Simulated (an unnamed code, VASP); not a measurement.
# Timings for PoSe2: PBE, r²SCAN and more

The system is a crystal of composition PoSe2.

Starting cell: 3 atoms, space group P-3m1, edges of 4.490, 4.490 and 7.243 Å, angles of 90°, 90° and 120°, 42.15 Å³ per atom. Relaxations at fixed volume, computed with the unnamed code. Settings: plane waves to 600 eV with PAW; a 6×6×4 k mesh; no spin polarisation.

| Method | Gap (eV) | Wall time | Hardware |
| --- | --- | --- | --- |
| PBE | 0.74 | 21 s | 2 threads, Intel Xeon 6975P-C (Granite Rapids) |
| PBEsol | 0.80 | 20 s | 4 threads, Arm Neoverse V2 |

No ratio is drawn from the two times, since the runs differ in hardware.

Another cell: 3 atoms, edges of 4.057, 4.057 and 7.589 Å, angles of 90.3°, 89.4° and 120°, 36.05 Å³ per atom. Single point with forces and stress, computed with VASP 6.6.1. Settings: plane waves to 550 eV with PAW (Po_d, Se); a 10×10×6 k mesh; no spin polarisation; r²SCAN with 1 MPI rank on an Intel Xeon Platinum 8488C (Sapphire Rapids). Result: gap 0.94 eV, pressure −0.2 GPa, largest force 0.097 eV/Å.

r²SCAN includes a first step with PBE.

Each step of the r²SCAN run was launched with `mpirun -np 1 vasp_std > vasp.out`.

Each time is the wall time of a single run on a host shared with other jobs, which makes it rough. The times of the unnamed code are those of a development build of December 2026. Gaps are read on the k mesh, which can miss the band edges. Results belong to these settings; their convergence is not shown here.
